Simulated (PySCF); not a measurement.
# What RPA@PBE and G₀W₀@PBE0 cost for C2HF3

The system is C2HF3 in a periodic box. A run at the G₀W₀@PBE0 level (6 atoms, 1×1×1 k mesh) needed 37 s in PySCF, on 2 threads of an Intel Xeon at 2.5 GHz (Skylake/Cascade Lake), building on an earlier run.

Cell: 6 atoms, edges of 11.000, 12.000 and 12.000 Å, angles of 90°. Single points, computed with PySCF 2.14.0. Settings: Gaussian basis def2-svp (all-electron); a 1×1×1 k mesh; no spin polarisation; integrals read from an earlier run. Hardware for each run: 2 threads of an Intel Xeon at 2.5 GHz (Skylake/Cascade Lake).
- RPA@PBE (5 frozen bands; time includes a second solve with a finite-size correction): 50 s; correlation energy −5.347 eV/atom
- G₀W₀@PBE0 (5 frozen bands): 37 s; gap 13.40 eV

No ratio is drawn from the two times, because of a start from an earlier run. The 13.40 eV of G₀W₀@PBE0 is a quasiparticle gap; its starting point has 8.22 eV.

The G₀W₀@PBE0 run was launched with `OMP_NUM_THREADS=2 python -u run.py > log`.

Times are wall-clock times, each measured once on a host shared with other jobs, which makes it rough. Gaps lie between the cell's highest filled and lowest empty level on the k mesh. The results hold for the settings shown, and need not be converged.
